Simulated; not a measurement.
# The cost of calculations on C4H6BNO

C4H6BNO (SMILES NC1=C(O)C=CB1) has 13 atoms, and is taken here as neutral and with spin multiplicity 1. A run at the r²SCAN-D4/def2-SVP level (128 basis functions) finished in 1.3 s, on 2 threads of an Intel Xeon 6975P-C (Granite Rapids). Every run below took under ten seconds.

Neighbour distances include: C–O 1.37 Å, C–N 1.39 Å, C–C 1.34 to 1.48 Å, B–C 1.56 to 1.58 Å. Single points, computed with an electronic-structure code. Hardware for each run: 2 threads of an Intel Xeon 6975P-C (Granite Rapids).

| Method | Basis | Energy (hartree) | HOMO–LUMO gap (eV) | Wall time | Notes |
| --- | --- | --- | --- | --- | --- |
| r²SCAN-D4 | def2-SVP (128 functions) | −310.38933 | 0.75 | 1.3 s | no search from other starts |
| HF | STO-3G (41 functions) | −304.97548 | – | 0.18 s |  |

No ratio is drawn from the two times, since the runs differ in settings.

The r²SCAN-D4/def2-SVP run was launched with `dft run input.yaml --threads 2 --pin off --max-ram 5220MiB --events-out events.jsonl --progress --plain --runs-dir runs`.

Each time is the wall time of a single run on a shared host, where other jobs can slow it. The program was a development build of December 2026, and later builds may differ in speed. Unless noted, its times include a search for a lower state from other starts. Results belong to these settings; their convergence is not shown here.
